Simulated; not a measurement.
# C7H7ClO at 2 levels of theory: results, times and hardware

C7H7ClO (SMILES Cc1cc(O)cc(Cl)c1) has 16 atoms, and is taken here as neutral and with spin multiplicity 3, which need not be its ground state. A run at the PBE0/def2-SVPD level (246 basis functions) took 50 s, on 4 threads of an Arm Neoverse V2. Every run below took under a minute.

Neighbour distances include: C–Cl 1.75 Å, C–O 1.36 Å, C–C 1.39 to 1.51 Å, O–H 0.97 Å. Single point, computed with an electronic-structure code. Settings: def2-SVPD (246 functions); unrestricted. PBE0 took 50 s on 4 threads of an Arm Neoverse V2. Result: energy −805.32622 hartree.

Another geometry was used too. Neighbour distances include: C–Cl 1.73 Å, C–O 1.36 Å, C–C 1.38 to 1.50 Å, O–H 0.96 Å. Single point, run with an electronic-structure code. Settings: def2-SVP (165 functions); unrestricted; no search from other starts. r²SCAN-D4 took 10 s on 4 threads of an Arm Neoverse V2. Result: energy −805.62362 hartree.

The PBE0/def2-SVPD run was launched with `dft run input.yaml --threads 4 --pin off --max-ram 7830MiB --events-out events.jsonl --progress --plain --runs-dir runs`.

Each time is the wall time of a single run on a shared host, where other jobs can slow it. The times of the program are those of a development build of December 2026. Unless noted, its times include a search for a lower state from other starts. The results hold for the settings shown, and need not be converged.
